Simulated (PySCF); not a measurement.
# The cost of calculations on C2H7BNP

C2H7BNP (SMILES C[BH-]([PH3+])C#N) has 12 atoms, and is taken here as neutral and with spin multiplicity 1. An NMR calculation at the PBE0/pcSseg-1 level (127 basis functions) needed 13 s in PySCF, on 1 thread of an AMD EPYC 7R13 (Zen 3). Every run below took under a minute.

Neighbour distances include: B–P 1.94 Å, C–N 1.15 Å, B–C 1.56 to 1.63 Å, P–H 1.38 Å. NMR calculations with field gradients, run with PySCF 2.14.0 (with in-house routines). Settings: density fitting.
- PW91 (6-31G*, 88 functions): 9.7 s on 1 thread of an Arm Neoverse V2; mean C shielding 135.7 ppm, mean H shielding 30.29 ppm, HOMO–LUMO gap 5.84 eV
- PBE0 (pcSseg-1, 127 functions; also fields on a grid): 13 s on 1 thread of an AMD EPYC 7R13 (Zen 3); mean C shielding 120.0 ppm, mean H shielding 29.73 ppm, HOMO–LUMO gap 8.10 eV

No cost ratio is given, since the runs differ in hardware and settings.

Times are wall-clock times, each measured once on a host shared with other jobs, which makes it rough. The results hold for the settings shown, and need not be converged.
